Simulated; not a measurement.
# How long does r²SCAN take for CH3ClGeSi?

CH3ClGeSi (SMILES [Cl][Ge]1=[SiH][CH2]1) has 7 atoms, and is taken here as neutral and with spin multiplicity 1. A run at the r²SCAN-D4/def2-SVP level (97 basis functions) needed 2.2 s, on 2 threads of an Arm Neoverse V1. Every run below took under ten seconds.

Neighbour distances include: Ge–Cl 2.20 Å, Ge–Si 2.58 Å, Ge–C 2.09 Å, Si–C 1.89 Å. Single points, run with an electronic-structure code. Each run used 2 threads of an Arm Neoverse V1.

| Method | Basis | Energy (hartree) | Wall time | Notes |
| --- | --- | --- | --- | --- |
| r²SCAN-D4 | def2-SVP (97 functions) | −2865.95795 | 2.2 s | no search from other starts |
| HF | STO-3G (44 functions) | −2831.03439 | 0.24 s |  |

No cost ratio is given, since the runs differ in settings.

The r²SCAN-D4/def2-SVP run was launched with `dft run input.yaml --threads 2 --pin off --max-ram 4350MiB --events-out events.jsonl --progress --plain --runs-dir runs`.

Times are wall-clock times, each measured once on a host shared with other jobs, which makes it rough. The times of the program are those of a development build of December 2026. Unless noted, its times include a search for a lower state from other starts. Results belong to these settings; their convergence is not shown here.
